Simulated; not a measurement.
# How long does CCSD(T) take for C3H10GaNO?

C3H10GaNO (SMILES C[O][Ga]([CH3])[CH2]N) has 16 atoms, and is taken here as neutral and with spin multiplicity 1. A run at the CCSD(T)/def2-SVP level (152 basis functions) took 2.0 min, on 2 threads of an Intel Xeon at 2.5 GHz (Skylake/Cascade Lake). Every run below took under five minutes.

Neighbour distances include: Ga–O 1.80 Å, Ga–C 1.96 to 1.97 Å, C–O 1.39 Å, C–N 1.46 Å. Single points, run with an electronic-structure code. Each run used 2 threads of an Intel Xeon at 2.5 GHz (Skylake/Cascade Lake).

| Method | Basis | Energy (hartree) | Correlation energy (hartree) | Wall time | Notes |
| --- | --- | --- | --- | --- | --- |
| MP2 | def2-TZVPP (343 functions) | −2173.30777 | −1.21532 | 35 s | 14 frozen orbitals |
| CCSD(T) | def2-SVP (152 functions) | −2172.63971 | −1.08521 | 2.0 min | 14 frozen orbitals |

No ratio is drawn from the two times, since the runs differ in settings.

Another geometry was used too. Neighbour distances include: Ga–O 1.73 Å, Ga–C 2.08 to 2.14 Å, C–O 1.41 Å, C–N 1.44 Å. Single point, run with an electronic-structure code. Settings: def2-SVP (152 functions); no search from other starts. r²SCAN-D4 took 6.3 s on 2 threads of an Intel Xeon at 2.5 GHz (Skylake/Cascade Lake). Result: energy −2174.56685 hartree, HOMO–LUMO gap 3.70 eV.

The CCSD(T)/def2-SVP run was launched with `dft run input.yaml --threads 2 --pin off --max-ram 5220MiB --events-out events.jsonl --progress --plain --runs-dir runs`.

Each time is the wall time of a single run on a host shared with other jobs, which makes it rough. The program was a development build of December 2026, and later builds may differ in speed. Unless noted, its times include a search for a lower state from other starts. The results hold for the settings shown, and need not be converged.
